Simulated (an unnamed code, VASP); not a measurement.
# W12: results and run times by method

The system is an interface cell of composition W12. A relaxation of the atoms and part of the cell at the r²SCAN level (12 atoms, 12×12×5 k mesh) needed 13 min in the unnamed code, on 4 threads of an AMD EPYC 7R43 (Zen 3).

Starting cell: 12 atoms, edges of 3.169, 5.255 and 12.508 Å, angles of 90°, 90° and 107.5°. Relaxation of the atoms and part of the cell, run with the unnamed code. Further output: fields on a grid. Settings: plane waves to 500 eV with PAW (an earlier set); a 12×12×5 k mesh; no spin polarisation. r²SCAN took 13 min on 4 threads of an AMD EPYC 7R43 (Zen 3). Result: no gap.

Another structure of this composition: 12 atoms, edges of 2.757, 4.502 and 15.792 Å, angles of 90°. Single point with forces and stress, computed with VASP 6.6.1. Settings: plane waves to 520 eV with PAW (W_sv); a 12×8×3 k mesh; no spin polarisation; PBE. Result: no gap, largest force 0.005 eV/Å.

A busy host probably lengthened the run of PBE.

The r²SCAN run was launched with `dft run input.yaml --threads 4 --pin off --max-ram 10240MiB --backend cpu --events-out ev --progress --plain --runs-dir out`.

Each time is the wall time of a single run on a host shared with other jobs, which makes it rough. The times of the unnamed code are those of a development build of December 2026. The results hold for the settings shown, and need not be converged.
